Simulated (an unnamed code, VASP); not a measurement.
# Timings for LaC: LDA, r²SCAN and more

The system is a crystal of composition LaC. A run at the r²SCAN level (2 atoms, 10×10×10 k mesh) needed 3.2 min in VASP, with 1 MPI rank on an Intel Xeon Platinum 8488C (Sapphire Rapids).

Cell: 2 atoms, space group P-6m2, edges of 3.762, 3.762 and 3.212 Å, angles of 90°, 90° and 120°, 19.68 Å³ per atom. Single points with forces and stress, computed with VASP 6.6.1. Settings: plane waves to 520 eV with PAW (C, La); a 10×10×10 k mesh; no spin polarisation. Each one ran with 1 MPI rank on an Intel Xeon Platinum 8488C (Sapphire Rapids).

| Method | Gap (eV) | Pressure (GPa) | Wall time |
| --- | --- | --- | --- |
| LDA | none | −5.9 | 29 s |
| PBEsol | none | −3.8 | 33 s |
| r²SCAN | none | 0.0 | 3.2 min |

No ratio to LDA is drawn for r²SCAN, since the runs differ in settings. The time of r²SCAN includes a first step with PBE, which took 25 s.

Starting cell: 2 atoms, space group P-6m2, edges of 3.671, 3.671 and 3.323 Å, angles of 90°, 90° and 120°, 19.39 Å³ per atom. Relaxation at fixed volume, run with the unnamed code. Settings: plane waves to 500 eV with PAW; a 10×10×10 k mesh; no spin polarisation; r²SCAN. Result: no gap.

Each step of the r²SCAN (VASP) run was launched with `mpirun -np 1 vasp_std > vasp.out`.

Times are wall-clock times, each measured once on a host shared with other jobs, which makes it rough. The unnamed code was a development build of December 2026. Results belong to these settings; their convergence is not shown here.
